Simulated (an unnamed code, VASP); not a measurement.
What G₀W₀@PBE cost for K2O

The system is a periodic cell of composition K2O. A run at the G₀W₀@PBE level (6 atoms, 2×2×2 k mesh) finished in 4.3 min in VASP, with 4 MPI ranks on an Intel Xeon Platinum 8488C (Sapphire Rapids).

Cell: 6 atoms, edges of 4.516, 6.375 and 4.502 Å, angles of 90°, 21.60 Å³ per atom. Single points, computed with VASP 6.6.1. Settings: no spin polarisation.

Method     Basis                        k mesh  Gap (eV)  Pressure (GPa)  Largest force (eV/Å)  Wall time  Hardware                                                  Notes
PBEsol     PAW (K_sv, O), 520 eV        6×4×6   1.80      −0.4            0.008                 78 s       2 MPI ranks, AMD EPYC 9R14 (Zen 4)                        also forces, stress and fields on a grid
G₀W₀@PBE   PAW (K_sv_GW, O_GW), 500 eV  2×2×2   3.09      –               –                     4.3 min    4 MPI ranks, Intel Xeon Platinum 8488C (Sapphire Rapids)  410 bands; screening to 120 eV; PRECFOCK = Fast
evGW₀@PBE  PAW (K_sv_GW, O_GW), 500 eV  2×2×2   3.49      –               –                     15 min     4 MPI ranks, Intel Xeon Platinum 8488C (Sapphire Rapids)  410 bands; screening to 120 eV; 4 iterations; PRECFOCK = Fast

No ratio to PBEsol is drawn for G₀W₀@PBE or evGW₀@PBE, since the runs differ in hardware and settings. The 3.09 eV of G₀W₀@PBE is a quasiparticle gap; its starting point has 1.87 eV. Of the 15 min for evGW₀@PBE, the GW step itself took 11 min.

The cell is the same as above. Single points with forces and stress, computed with the unnamed code. Settings: plane waves to 420 eV with PAW; a 4×4×4 k mesh; no spin polarisation.

Method  Gap (eV)  Pressure (GPa)  Largest force (eV/Å)  Notes
PBE     1.88      1.4             0.009
HSE06   3.13      0.3             0.009                 also bands on a path

The gap is 1.25 eV wider with HSE06 than with PBE.

The starting cell is the same as above. Relaxations of cell and atoms, computed with the unnamed code. Settings: a 6×4×6 k mesh; no spin polarisation.

Method  Basis        Relaxed volume (Å³/atom)  Gap (eV)
PBE     PAW, 420 eV  22.59                     1.73
r²SCAN  PAW, 500 eV  21.47                     2.25

Each step of the G₀W₀@PBE run was launched with:
    mpirun -np 4 vasp_std > vasp.out

Each time is the wall time of a single run on a shared host, where other jobs can slow it. The unnamed code was a development build of December 2026. Gaps are read on the k mesh, which can miss the band edges. Results belong to these settings; their convergence is not shown here.
